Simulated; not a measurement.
# C26H20: results and run times by method

C26H20 (SMILES c1ccc(C(=C(c2ccccc2)c2ccccc2)c2ccccc2)cc1) has 46 atoms, and is taken here as neutral and with spin multiplicity 1. A run at the RPA@PBE/def2-SVP level (464 basis functions) finished in 14 s, on one NVIDIA H100 GPU and 2 threads of an AMD EPYC 7R13 (Zen 3), building on an earlier run.

Neighbour distances: C–C 1.37 to 1.49 Å, C–H 1.09 Å. Single points, computed with an electronic-structure code. Settings: no search from other starts. Each one ran with one NVIDIA H100 GPU and 2 threads of an AMD EPYC 7R13 (Zen 3).

| Method | Basis | Energy (hartree) | Correlation energy (hartree) | HOMO–LUMO gap (eV) | Wall time | Notes |
| --- | --- | --- | --- | --- | --- | --- |
| PBE-D4 | def2-TZVP (926 functions) | −1001.91906 | – | 2.59 | 14 s | density fitting; started from an earlier run; also forces |
| r²SCAN-D4 | def2-TZVP (926 functions) | −1002.59845 | – | 2.78 | 15 s | density fitting; started from an earlier run |
| HF | 6-31G (274 functions) | −995.86417 | – | 9.22 | 9.0 s |  |
| B3LYP-D4 | 6-31G (274 functions) | −1002.69600 | – | 3.95 | 9.5 s |  |
| PBE0-D4 | def2-TZVP (926 functions) | −1002.00560 | – | 4.15 | 16 s | density fitting; started from an earlier run |
| ωB97M-V | def2-SVP (464 functions) | −1001.69444 | – | – | 11 s | density fitting |
| B2PLYP | def2-TZVP (926 functions) | −1002.25467 | – | – | 15 s | 26 frozen orbitals; density fitting; started from an earlier run |
| MP2 | def2-SVP (464 functions) | −998.88272 | −3.40068 | – | 11 s | 26 frozen orbitals; started from an earlier run |
| RPA@PBE | def2-SVP (464 functions) | −1000.56804 | −5.25882 | – | 14 s | 26 frozen orbitals; started from an earlier run |

No ratio to PBE-D4/def2-TZVP is drawn for the higher levels, since the runs differ in settings.

The RPA@PBE/def2-SVP run was launched with `dft run in.yaml --threads 2 --pin off --events-out ev --progress --plain --max-ram 32768MiB --backend cuda --devices 0, --max-vram 18GiB`.

Each time is the wall time of a single run on a shared host, where other jobs can slow it. Other jobs may have used the GPU too. The program was a development build of December 2026, and later builds may differ in speed. The results hold for the settings shown, and need not be converged.
